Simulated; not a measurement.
# What PBE and r²SCAN cost for SrCu4N2

The system is a crystal of composition SrCu4N2. A run at the r²SCAN level (7 atoms, 8×8×8 k mesh) finished in 2.7 min, on 1 thread of an Arm Neoverse N1. Every run below took under five minutes.

Starting cell: 7 atoms, space group P4/mmm, edges of 3.628, 3.628 and 7.754 Å, angles of 90°, 14.58 Å³ per atom. Relaxation of cell and atoms, computed with an electronic-structure code. Further output: populations. Settings: plane waves to 420 eV with PAW; a 3×3×2 k mesh; spin-polarised. PBE took 2.5 min on 1 thread of an Arm Neoverse N1. Result: relaxed volume 14.42 Å³/atom, no gap.

Another cell: 7 atoms, space group P4/mmm, edges of 5.243, 5.243 and 4.979 Å, angles of 90°, 19.56 Å³ per atom. Single point with forces and stress, run with an electronic-structure code. Settings: plane waves to 500 eV with PAW; an 8×8×8 k mesh; no spin polarisation. r²SCAN took 2.7 min on 1 thread of an Arm Neoverse N1. Result: gap 0.02 eV, pressure −2.5 GPa.

The r²SCAN run was launched with `dft run input.yaml --threads 1 --pin off --max-ram 2560MiB --backend cpu --events-out ev --progress --plain --runs-dir out`.

Each time is the wall time of a single run on a host shared with other jobs, which makes it rough. The times of the program are those of a development build of December 2026. Gaps are read on the k mesh, which can miss the band edges. The 3×3×2 mesh is coarse, and a denser one would cost more. Some runs may not have reached the lowest state. Results belong to these settings; their convergence is not shown here.
